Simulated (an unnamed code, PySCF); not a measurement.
The cost of calculations on C4H11ClSi2

C4H11ClSi2 (SMILES C=CCC[SiH2][SiH2]Cl) has 18 atoms, and is taken here as neutral and with spin multiplicity 1. A run at the CCSD(T)/def2-SVP level (165 basis functions) needed 46 s in the unnamed code, on 4 threads of an Arm Neoverse V2.

Neighbour distances include: Si–Cl 2.10 Å, Si–Si 2.36 Å, Si–C 1.90 Å, C–C 1.34 to 1.55 Å. Single points, computed with the unnamed code. Each one ran with 4 threads of an Arm Neoverse V2.

Method   Basis                       Energy (hartree)  Correlation energy (hartree)  Wall time  Notes
MP2      def2-TZVPP (404 functions)  −1196.47263       −1.11002                      16 s       19 frozen orbitals
CCSD(T)  def2-SVP (165 functions)    −1195.83988       −1.01049                      46 s       19 frozen orbitals

No ratio is drawn from the two times, since the runs differ in settings.

Another geometry was used too. Neighbour distances include: Si–Cl 2.03 Å, Si–Si 2.31 Å, Si–C 1.90 Å, C–C 1.32 to 1.53 Å. NMR calculation with field gradients, run with PySCF 2.14.0 (with in-house routines). Settings: pcSseg-1 (195 functions); density fitting; PBE0. Result: mean C shielding 106.7 ppm, mean H shielding 28.02 ppm, HOMO–LUMO gap 6.90 eV.

Another geometry was used too. Neighbour distances include: Si–Cl 2.03 Å, Si–Si 2.32 Å, Si–C 1.91 Å, C–C 1.32 to 1.53 Å. Single point, computed with the unnamed code. Settings: def2-SVP (165 functions); no search from other starts. r²SCAN-D4 took 2.3 s on 4 threads of an Arm Neoverse V2. Result: energy −1197.62654 hartree.

The CCSD(T)/def2-SVP run was launched with:
    dft run input.yaml --threads 4 --pin off --max-ram 7830MiB --events-out events.jsonl --progress --plain --runs-dir runs

Each time is the wall time of a single run on a shared host, where other jobs can slow it. The unnamed code was a development build of December 2026, and later builds may differ in speed. Unless noted, its times include a search for a lower state from other starts. The results hold for the settings shown, and need not be converged.
